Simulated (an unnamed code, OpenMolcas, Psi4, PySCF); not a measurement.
# Timings for CaBr: PBE, CCSD(T) and more

CaBr (SMILES [Ca][Br]) has 2 atoms, and is taken here as neutral and with spin multiplicity 2. A run at the CCSD(T)/cc-pVTZ level (86 basis functions) needed 24 s in the unnamed code, on 1 thread of an Arm Neoverse V1.

Neighbour distances: Ca–Br 2.60 Å. Single points, computed with the unnamed code. Settings: unrestricted.

| Method | Basis | Energy (hartree) | Correlation energy (hartree) | Wall time | Hardware | Notes |
| --- | --- | --- | --- | --- | --- | --- |
| PBE | cc-pVTZ (86 functions) | −3251.25347 | – | 46 s | 1 thread, Arm Neoverse V1 |  |
| SVWN5 | cc-pVTZ (86 functions) | −3246.48277 | – | 14 s | 1 thread, Arm Neoverse V1 |  |
| r²SCAN | cc-pVTZ (86 functions) | −3251.81368 | – | 34 s | 1 thread, Arm Neoverse V1 |  |
| HF | cc-pVTZ (86 functions) | −3249.32447 | – | 3.9 s | 1 thread, Arm Neoverse V1 |  |
| B3LYP | cc-pVTZ (86 functions) | −3251.91290 | – | 19 s | 1 thread, Arm Neoverse V1 |  |
| PBE0 | cc-pVTZ (86 functions) | −3251.39051 | – | 20 s | 1 thread, Arm Neoverse V1 |  |
| ωB97M-V | cc-pVTZ (86 functions) | −3251.68871 | – | 2.7 min | 1 thread, Arm Neoverse V1 |  |
| PBE-QIDH | cc-pVTZ (86 functions) | −3250.95895 | – | 29 s | 1 thread, Arm Neoverse V1 | 14 frozen orbitals |
| MP2 | cc-pVTZ (86 functions) | −3249.72127 | −0.39680 | 3.9 s | 1 thread, Arm Neoverse V1 | 14 frozen orbitals |
| RPA@PBE | cc-pVTZ (86 functions) | −3249.92527 | −0.63065 | 62 s | 1 thread, Arm Neoverse V1 | 14 frozen orbitals |
| CCSD(T) | cc-pVTZ (86 functions) | −3249.75619 | −0.43172 | 24 s | 1 thread, Arm Neoverse V1 | 14 frozen orbitals |
| CCSDT | STO-3G (31 functions) | −3214.71516 | −0.01934 | 2.4 s | 1 thread, Arm Neoverse V2 | 14 frozen orbitals |
| CCSDT(Q) | STO-3G (31 functions) | −3214.71527 | −0.01945 | 7.2 s | 1 thread, Arm Neoverse V2 | 14 frozen orbitals |
| full CI | STO-3G (31 functions) | −3214.71519 | – | 2.4 s | 1 thread, Arm Neoverse V2 | 14 frozen orbitals |

No ratio to PBE/cc-pVTZ is drawn for the higher levels, because of different hardware or settings or searches for a lower state. MP2/cc-pVTZ gives 92 % of the correlation energy of CCSD(T)/cc-pVTZ.

The geometry is the same as above. Single points, computed with PySCF 2.14.0. Settings: STO-6G (31 functions); unrestricted. Hardware for each run: 1 thread of an Arm Neoverse V1.

| Method | Energy (hartree) | Correlation energy (hartree) | Dipole (D) | Notes |
| --- | --- | --- | --- | --- |
| PBE | −3235.73870 | – | 2.77 |  |
| r²SCAN | −3236.49120 | – | 3.29 |  |
| B3LYP | −3236.39568 | – | 3.18 |  |
| B2PLYP | −3235.86575 | – | – | 14 frozen orbitals |
| MP2 | −3234.26632 | −0.01350 | – | 14 frozen orbitals |
| CISD | −3234.27023 | −0.01741 | – | 14 frozen orbitals |
| CCSD(T) | −3234.27148 | −0.01866 | – | 14 frozen orbitals |
| CCSDT | −3234.27169 | −0.01887 | – | 14 frozen orbitals |

CCSDT lies 0.21 millihartree below CCSD(T).

The geometry is the same as above. Single points, computed with Psi4 1.11. Settings: cc-pVTZ (86 functions); unrestricted. Each run used 1 thread of an Intel Xeon 6975P-C (Granite Rapids).

| Method | Energy (hartree) | Correlation energy (hartree) | Dipole (D) | Notes |
| --- | --- | --- | --- | --- |
| HSE06 | −3251.39328 | – | 4.19 | also forces |
| B2PLYP | −3251.31419 | – | – | 14 frozen orbitals; density fitting for correlation |
| MP3 | −3249.74359 | −0.41912 | – | 14 frozen orbitals |
| CCSD(T) | −3249.75619 | −0.43172 | – | 14 frozen orbitals |

No ratio to HSE06 is drawn for B2PLYP, MP3 or CCSD(T), since the runs differ in settings.

The geometry is the same as above. Single points with forces, computed with OpenMolcas 26.06. Settings: cc-pVTZ (86 functions); unrestricted. Each one ran with 1 thread of an Arm Neoverse V1.

| Method | Energy (hartree) | Dipole (D) |
| --- | --- | --- |
| PBE | −3251.25347 | 4.01 |
| r²SCAN | −3251.81368 | 4.20 |
| HF | −3249.32447 | 3.88 |
| PBE0 | −3251.39051 | 4.09 |

The CCSD(T)/cc-pVTZ (unnamed code) run was launched with `dft run in.yaml --threads 1 --pin off --max-ram 3480MiB --events-out events.jsonl --progress --plain --runs-dir runs`.

Each time is the wall time of a single run on a host shared with other jobs, which makes it rough. The unnamed code was a development build of December 2026, and later builds may differ in speed. Unless noted, its times include a search for a lower state from other starts. The results hold for the settings shown, and need not be converged.
